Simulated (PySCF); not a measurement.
# GeH2S2F2: results and run times by method

GeH2S2F2 (SMILES [F][Ge]([F])([SH])[SH]) has 7 atoms, and is taken here as neutral and with spin multiplicity 1. A run at the MP2/pcseg-1 level (101 basis functions) finished in 97 s in PySCF, on 1 thread of an Intel Xeon at 2.5 GHz (Skylake/Cascade Lake). Every run below took under five minutes.

Neighbour distances: Ge–S 2.18 to 2.19 Å, Ge–F 1.72 Å, S–H 1.34 to 1.35 Å. Single points with forces, computed with PySCF 2.14.0. Each one ran with 1 thread of an Intel Xeon at 2.5 GHz (Skylake/Cascade Lake).

| Method | Basis | Energy (hartree) | Correlation energy (hartree) | HOMO–LUMO gap (eV) | Dipole (D) | Wall time | Notes |
| --- | --- | --- | --- | --- | --- | --- | --- |
| PBE | STO-3G (48 functions) | −3037.70308 | – | 4.75 | 1.05 | 35 s |  |
| r²SCAN | 6-311G** (144 functions) | −3074.29937 | – | 5.34 | 2.43 | 3.3 min |  |
| HF | def2-SVP (106 functions) | −3069.92625 | – | 14.49 | 2.73 | 46 s |  |
| B3LYP | 6-31G* (100 functions) | −3074.14020 | – | 6.53 | 2.26 | 1.9 min |  |
| PBE0 | pcseg-1 (101 functions) | −3073.35574 | – | 7.07 | 2.56 | 2.7 min |  |
| MP2 | pcseg-1 (101 functions) | −3070.93325 | −0.73156 | – | – | 97 s | 21 frozen orbitals |

On like hardware and at like settings, MP2/pcseg-1 took about 0.61 times as long as PBE0/pcseg-1. A ratio under one can come from fewer iterations or a quieter host.

The MP2/pcseg-1 run was launched with `OMP_NUM_THREADS=1 python calc.py`.

Times are wall-clock times, each measured once on a shared host, where other jobs can slow it. The results hold for the settings shown, and need not be converged.
